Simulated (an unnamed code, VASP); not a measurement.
The cost of calculations on Mg8InO8

The system is a supercell of composition Mg8InO8. A run at the r²SCAN level (17 atoms, 2×2×2 k mesh) needed 16 min in VASP, with 1 MPI rank on an Intel Xeon Platinum 8375C (Ice Lake).

Starting cell: 17 atoms, edges of 5.614 Å, angles of 60°, 7.36 Å³ per atom. Relaxation of the atoms, run with the unnamed code. Settings: plane waves to 420 eV with PAW (an earlier set); a 3×3×3 k mesh; spin-polarised; PBE. Result: no gap.

Another structure of this composition: 17 atoms, edges of 6.054 Å, angles of 60°, 9.23 Å³ per atom. Single point with forces, stress, populations and fields on a grid, run with VASP 6.6.1. Settings: plane waves to 580 eV with PAW (In_d, Mg, O); a 2×2×2 k mesh; spin-polarised. r²SCAN took 16 min with 1 MPI rank on an Intel Xeon Platinum 8375C (Ice Lake). Result: gap 0.76 eV, pressure 27.4 GPa, largest force 0.067 eV/Å, net moment 1.00 μB.

The time of r²SCAN includes a first step with PBE, which took 6.7 min.

Each step of the r²SCAN run was launched with:
    mpirun -np 1 vasp_std > vasp.out

Times are wall-clock times, each measured once on a shared host, where other jobs can slow it. Gaps lie between the cell's highest filled and lowest empty level on the k mesh. The 3×3×3 mesh is coarse, and a denser one would cost more. Some runs may not have reached the lowest state. Results belong to these settings; their convergence is not shown here.
